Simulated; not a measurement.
How long does CCSD(T) take for CBeOS?

CBeOS (SMILES [O]1[Be-]2[S+]=[C]12) has 4 atoms, and is taken here as neutral and with spin multiplicity 1. A run at the CCSD(T)/def2-TZVPP level (123 basis functions) needed 9.0 s, on 2 threads of an Arm Neoverse V1. Every run below took under ten seconds.

Neighbour distances include: C–S 1.89 Å, Be–S 1.85 Å, C–O 1.29 Å, Be–O 1.52 Å. Single points, run with an electronic-structure code. Hardware for each run: 2 threads of an Arm Neoverse V1.

Method   Basis                       Energy (hartree)  Correlation energy (hartree)  HOMO–LUMO gap (eV)  Dipole (D)  Wall time  Notes
PBE0     def2-TZVPD (145 functions)  −526.00472        –                             4.16                3.22        2.1 s      also forces
CCSD(T)  def2-TZVPP (123 functions)  −525.57934        −0.66100                      –                   –           9.0 s      7 frozen orbitals

No ratio is drawn from the two times, since the runs differ in settings.

Another geometry was used too. Neighbour distances include: C–S 1.70 Å, Be–S 1.98 Å, C–O 1.26 Å, Be–O 1.52 Å. Single point, computed with an electronic-structure code. Settings: def2-SVP (55 functions); no search from other starts. r²SCAN-D4 took 0.83 s on 2 threads of an Arm Neoverse V1. Result: energy −525.89395 hartree.

The CCSD(T)/def2-TZVPP run was launched with:
    dft run input.yaml --threads 2 --pin off --max-ram 4350MiB --events-out events.jsonl --progress --plain --runs-dir runs

Times are wall-clock times, each measured once on a shared host, where other jobs can slow it. The times of the program are those of a development build of December 2026. Unless noted, its times include a search for a lower state from other starts. The results hold for the settings shown, and need not be converged.
